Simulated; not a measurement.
# CH4InSi at 2 levels of theory: results, times and hardware

CH4InSi (SMILES [CH3][In+][SiH]) has 7 atoms, and is taken here with a charge of +1 and with spin multiplicity 1. A run at the r²SCAN-D4/def2-SVP level (78 basis functions) finished in 4.8 s, on 1 thread of an AMD EPYC (Zen 3). Every run below took under ten seconds.

Neighbour distances: In–Si 2.84 Å, In–C 2.34 Å, Si–H 1.52 Å, C–H 1.09 Å. Single points, run with an electronic-structure code. Each run used 1 thread of an AMD EPYC (Zen 3).

| Method | Basis | Energy (hartree) | HOMO–LUMO gap (eV) | Wall time | Notes |
| --- | --- | --- | --- | --- | --- |
| r²SCAN-D4 | def2-SVP (78 functions) | −519.70318 | 1.61 | 4.8 s | no search from other starts; core potential |
| HF | STO-3G (45 functions) | −6008.01184 | – | 1.5 s |  |

No cost ratio is given, since the runs differ in settings.

The r²SCAN-D4/def2-SVP run was launched with `dft run input.yaml --threads 1 --pin off --max-ram 2610MiB --events-out events.jsonl --progress --plain --runs-dir runs`.

Each time is the wall time of a single run on a host shared with other jobs, which makes it rough. The program was a development build of December 2026, and later builds may differ in speed. Unless noted, its times include a search for a lower state from other starts. Results belong to these settings; their convergence is not shown here.
